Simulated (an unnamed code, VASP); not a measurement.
# How long does G₀W₀@PBE take for KBiO2?

The system is a crystal of composition KBiO2. A run at the G₀W₀@PBE level (4 atoms, 4×4×4 k mesh) took 12 min in the unnamed code, on 2 threads of an Arm Neoverse V1.

Cell: 4 atoms, space group R-3m, edges of 6.570 Å, angles of 31.7°, 17.42 Å³ per atom. Single points with forces and stress, run with VASP 6.6.1. Settings: plane waves to 520 eV with PAW (Bi_d, K_sv, O); a 4×4×4 k mesh; no spin polarisation. Each one ran with 1 MPI rank on an AMD EPYC 7R13 (Zen 3).
- LDA: gap 0.87 eV, pressure −3.7 GPa, largest force 0.026 eV/Å
- PBE: gap 0.96 eV, pressure 3.0 GPa, largest force 0.192 eV/Å
- r²SCAN (also fields on a grid): gap 1.24 eV, pressure 0.3 GPa, largest force 0.036 eV/Å

From PBE to r²SCAN the gap goes from 0.96 to 1.24 eV.

The cell is the same as above. Single points, computed with the unnamed code. Settings: plane waves to 420 eV with PAW; a 4×4×4 k mesh; no spin polarisation. Hardware for each run: 2 threads of an Arm Neoverse V1.
- G₀W₀@HSE06 (262 empty bands; screening to 140 eV; contour deformation): 6.6 min; gap 2.12 eV
- G₀W₀@LDA (262 empty bands; screening to 140 eV; contour deformation): 3.5 min; gap 1.73 eV
- G₀W₀@PBE (481 empty bands; screening to 210 eV; contour deformation): 12 min; gap 1.77 eV

The 2.12 eV of G₀W₀@HSE06 is a quasiparticle gap; its starting point has 1.86 eV.

The G₀W₀@PBE run was launched with `dft run input.yaml --threads 2 --pin off --max-ram 3686MiB --backend cpu --events-out ev --progress --plain --runs-dir out`.

Each time is the wall time of a single run on a host shared with other jobs, which makes it rough. The times of the unnamed code are those of a development build of December 2026. Gaps are read on the k mesh, which can miss the band edges. Results belong to these settings; their convergence is not shown here.
